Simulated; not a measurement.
# C6H6N2 at 3 levels of theory: results, times and hardware

C6H6N2 (SMILES N#CC1CCC1C#N) has 14 atoms, and is taken here as neutral and with spin multiplicity 1. A run at the CCSD(T)/def2-SVP level (142 basis functions) took 59 s, on 2 threads of an Arm Neoverse V2.

Neighbour distances: C–N 1.16 Å, C–C 1.45 to 1.58 Å, C–H 1.10 Å. Single points, computed with an electronic-structure code. Each run used 2 threads of an Arm Neoverse V2.

| Method | Basis | Energy (hartree) | Correlation energy (hartree) | Wall time | Notes |
| --- | --- | --- | --- | --- | --- |
| MP2 | def2-TZVPP (332 functions) | −341.01191 | −1.33705 | 18 s | 8 frozen orbitals |
| CCSD(T) | def2-SVP (142 functions) | −340.48763 | −1.19538 | 59 s | 8 frozen orbitals |

No cost ratio is given, since the runs differ in settings.

Another geometry was used too. Neighbour distances: C–N 1.14 Å, C–C 1.43 to 1.56 Å, C–H 1.09 Å. Single point, run with an electronic-structure code. Settings: def2-SVP (142 functions); no search from other starts. r²SCAN-D4 took 3.6 s on 2 threads of an Arm Neoverse V2. Result: energy −341.22895 hartree, HOMO–LUMO gap 7.32 eV.

The CCSD(T)/def2-SVP run was launched with `dft run input.yaml --threads 2 --pin off --max-ram 5220MiB --events-out events.jsonl --progress --plain --runs-dir runs`.

Each time is the wall time of a single run on a host shared with other jobs, which makes it rough. The times of the program are those of a development build of December 2026. Unless noted, its times include a search for a lower state from other starts. The results hold for the settings shown, and need not be converged.
